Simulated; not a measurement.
# Li63MgO32 at 2 levels of theory: results, times and hardware

The system is a supercell of composition Li63MgO32 with a charge of +1 per cell. A run at the HSE06 level (96 atoms, 1×1×1 shifted k mesh) finished in 3.8 min, on 7 threads of an Arm Neoverse V2. Every run below took under five minutes.

Cell: 96 atoms, edges of 9.160 Å, angles of 90°, 8.01 Å³ per atom. Single point with forces, populations and analysis of states, computed with an electronic-structure code. Settings: plane waves to 420 eV with PAW; a 1×1×1 shifted k mesh; no spin polarisation; symmetry off. HSE06 took 3.8 min on 7 threads of an Arm Neoverse V2. Result: gap 7.27 eV, largest force 0.104 eV/Å.

Starting cell: 96 atoms, edges of 9.160 Å, angles of 90°, 8.01 Å³ per atom. Its atoms' positions may differ from those above. Relaxation of the atoms, run with an electronic-structure code. Further output: populations. Settings: plane waves to 420 eV with PAW; a 1×1×1 shifted k mesh; no spin polarisation; symmetry off. PBEsol took 33 s on 7 threads of an Arm Neoverse V2. Result: gap 5.49 eV.

The HSE06 run was launched with `dft run in.yaml --threads 7 --pin off --max-ram 13300MiB --runs-dir r --events-out ev --progress --plain`.

Each time is the wall time of a single run on a shared host, where other jobs can slow it. The times of the program are those of a development build of December 2026. Gaps lie between the cell's highest filled and lowest empty level on the k mesh. The results hold for the settings shown, and need not be converged.
